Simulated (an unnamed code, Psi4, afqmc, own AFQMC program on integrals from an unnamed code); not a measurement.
# C2H4: results and run times by method

C2H4 has 6 atoms, and is taken here as neutral and with spin multiplicity 1. A run at the CCSDT(Q)/cc-pVTZ level (116 basis functions) finished in 7.5 s in the unnamed code, on one NVIDIA H100 GPU and 2 threads of an AMD EPYC 7R13 (Zen 3).

Neighbour distances: C–C 1.33 Å, C–H 1.08 Å. Single points, computed with the unnamed code.

| Method | Basis | Energy (hartree) | Correlation energy (hartree) | HOMO–LUMO gap (eV) | Wall time | Hardware | Notes |
| --- | --- | --- | --- | --- | --- | --- | --- |
| BLYP | cc-pVQZ (230 functions) | −78.58172 | – | – | 1.4 s | 1 × NVIDIA H100 + 2 threads, AMD EPYC 7R13 (Zen 3) |  |
| PBE | cc-pVQZ (230 functions) | −78.50557 | – | 5.72 | 1.9 s | 1 × NVIDIA H100 + 2 threads, AMD EPYC 7R13 (Zen 3) |  |
| r²SCAN | cc-pVQZ (230 functions) | −78.56597 | – | – | 2.2 s | 1 × NVIDIA H100 + 2 threads, AMD EPYC 7R13 (Zen 3) |  |
| HF | cc-pVQZ (230 functions) | −78.06882 | – | – | 7.0 s | 1 thread, AMD EPYC 7R13 (Zen 3) | unrestricted |
| B3LYP | cc-pVQZ (230 functions) | −78.62904 | – | – | 1.8 s | 1 × NVIDIA H100 + 2 threads, AMD EPYC 7R13 (Zen 3) |  |
| PBE0 | cc-pVQZ (230 functions) | −78.51675 | – | 7.92 | 2.2 s | 1 × NVIDIA H100 + 2 threads, AMD EPYC 7R13 (Zen 3) |  |
| ωB97M-V | cc-pVQZ (230 functions) | −78.57136 | – | 12.36 | 2.1 s | 1 × NVIDIA H100 + 2 threads, AMD EPYC 7R13 (Zen 3) |  |
| B2PLYP | cc-pVQZ (230 functions) | −78.55036 | – | – | 1.9 s | 1 × NVIDIA H100 + 2 threads, AMD EPYC 7R13 (Zen 3) | 2 frozen orbitals |
| RPA@PBE | cc-pVQZ (230 functions) | −78.66556 | −0.61514 | – | 2.1 s | 1 × NVIDIA H100 + 2 threads, AMD EPYC 7R13 (Zen 3) | 2 frozen orbitals |
| CCSD(T) | cc-pVQZ (230 functions) | −78.46171 | −0.39288 | – | 4.4 s | 1 × NVIDIA H100 + 2 threads, AMD EPYC 7R13 (Zen 3) | 2 frozen orbitals |
| BCCD(T) | cc-pVQZ (230 functions) | −78.46178 | −0.39295 | – | 4.4 s | 1 × NVIDIA H100 + 2 threads, AMD EPYC 7R13 (Zen 3) | 2 frozen orbitals |
| CCSDT(Q) | cc-pVTZ (116 functions) | −78.43994 | −0.37639 | – | 7.5 s | 1 × NVIDIA H100 + 2 threads, AMD EPYC 7R13 (Zen 3) | 2 frozen orbitals |
| CCSDTQ | cc-pVDZ (48 functions) | −78.35611 | −0.31621 | – | 22 s | 1 × NVIDIA H100 + 2 threads, AMD EPYC 7R13 (Zen 3) | 2 frozen orbitals |
| full CI | STO-3G (14 functions) | −77.23438 | – | – | 2.3 s | 1 thread, AMD EPYC 7R13 (Zen 3) | 2 frozen orbitals |

No ratio to PBE/cc-pVQZ is drawn for the higher levels, because of different hardware or settings or a GPU on a shared host. A busy host probably lengthened several of these runs.

Neighbour distances at the start: C–C 1.32 Å, C–H 1.08 Å. Geometry optimisations, computed with the unnamed code.

| Method | Basis | Energy (hartree) | Correlation energy (hartree) | Wall time | Hardware | Notes |
| --- | --- | --- | --- | --- | --- | --- |
| PBE-D4 | def2-TZVPP (118 functions) | −78.50373 | – | 24 s | 2 threads, Intel Xeon at 2.5 GHz (Skylake/Cascade Lake) |  |
| r²SCAN-D4 | def2-TZVPP (118 functions) | −78.56291 | – | 41 s | 2 threads, Intel Xeon at 2.5 GHz (Skylake/Cascade Lake) |  |
| B3LYP-D4 | def2-TZVPP (118 functions) | −78.62842 | – | 30 s | 2 threads, Intel Xeon at 2.5 GHz (Skylake/Cascade Lake) |  |
| B2PLYP | def2-TZVPP (118 functions) | −78.54089 | – | 65 s | 2 threads, Intel Xeon at 2.5 GHz (Skylake/Cascade Lake) | 2 frozen orbitals |
| MP2 | def2-TZVPP (118 functions) | −78.40064 | −0.33429 | 46 s | 2 threads, Intel Xeon at 2.5 GHz (Skylake/Cascade Lake) | 2 frozen orbitals |
| CCSD(T) | cc-pV(T+d)Z | −78.43880 | −0.37527 | 67 s | 4 threads, Intel Xeon Platinum 8259CL (Cascade Lake) | 2 frozen orbitals |

No ratio to PBE-D4/def2-TZVPP is drawn for the higher levels, because of different hardware or settings or possibly different numbers of steps. A busy host probably lengthened the runs of PBE-D4/def2-TZVPP, r²SCAN-D4/def2-TZVPP and B3LYP-D4/def2-TZVPP.

Another geometry was used too. Neighbour distances: C–C 1.33 Å, C–H 1.09 Å. Single point, run with afqmc (an in-house AFQMC program). Settings: def2-TZVP (86 functions); 12 correlated electrons; integrals made beforehand. AFQMC/CISD (phaseless, with the CISD trial state; statistical error 0.19 millihartree) result: energy −78.42978 hartree.

Neighbour distances: C–C 1.32 Å, C–H 1.08 Å. Single points, run with Psi4 1.11. Settings: def2-TZVP (86 functions). Each one ran with 1 thread of an Intel Xeon at 2.5 GHz (Skylake/Cascade Lake).

| Method | Energy (hartree) | Correlation energy (hartree) | HOMO–LUMO gap (eV) | Notes |
| --- | --- | --- | --- | --- |
| PBE | −78.50014 | – | 5.83 |  |
| r²SCAN | −78.56091 | – | 6.32 |  |
| HF | −78.06515 | – | 14.25 |  |
| PBE0 | −78.51223 | – | 8.04 | also forces |
| DSD-PBEP86 | −78.45483 | – | – | 2 frozen orbitals; density fitting for correlation |
| MP2 | −78.38868 | −0.32354 | – | 2 frozen orbitals |
| MP3 | −78.41218 | −0.34703 | – | 2 frozen orbitals |
| CCSD(T) | −78.42921 | −0.36406 | – | 2 frozen orbitals |

MP2 gives 89 % of the correlation energy of CCSD(T).

The CCSDT(Q)/cc-pVTZ run was launched with `dft run in.yaml --threads 2 --pin off --events-out ev --progress --plain --max-ram 34560MiB --backend cuda --devices 0, --max-vram 37GiB`.

Each time is the wall time of a single run on a shared host, where other jobs can slow it. Other jobs may have used the GPU too. The unnamed code was a development build of December 2026, and later builds may differ in speed. Unless noted, its times include a search for a lower state from other starts. The results hold for the settings shown, and need not be converged.
